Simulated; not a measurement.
What PBE and PBE0 cost for NiBr2

NiBr2 has 3 atoms, and is taken here as neutral and with spin multiplicity 1. A run at the PBE0-D4/def2-TZVP level (141 basis functions) took 3.2 s, on 4 threads of an Arm Neoverse V1, building on an earlier run. Every run below took under ten seconds.

Neighbour distances: Br–Br 2.59 Å, Ni–Br 2.12 Å. Single points, run with an electronic-structure code. Settings: def2-TZVP (141 functions); no search from other starts; started from an earlier run. Each run used 4 threads of an Arm Neoverse V1.

Method        Energy (hartree)  HOMO–LUMO gap (eV)  Dipole (D)  Wall time  Notes
PBE-D4        −6655.63969       –                   4.31        1.8 s      also forces
r²SCAN-D4     −6656.57710       0.16                –           3.1 s
BHLYP-D4      −6656.48950       3.98                –           4.8 s
CAM-B3LYP-D4  −6656.93995       4.56                –           4.7 s
PBE0-D4       −6655.76851       2.53                –           3.2 s

No ratio to PBE-D4 is drawn for the higher levels, since the runs differ in settings.

The PBE0-D4 run was launched with:
    dft run in.yaml --threads 4 --pin off --events-out ev --progress --plain --max-ram 3916MiB

Times are wall-clock times, each measured once on a shared host, where other jobs can slow it. The program was a development build of December 2026, and later builds may differ in speed. Results belong to these settings; their convergence is not shown here.
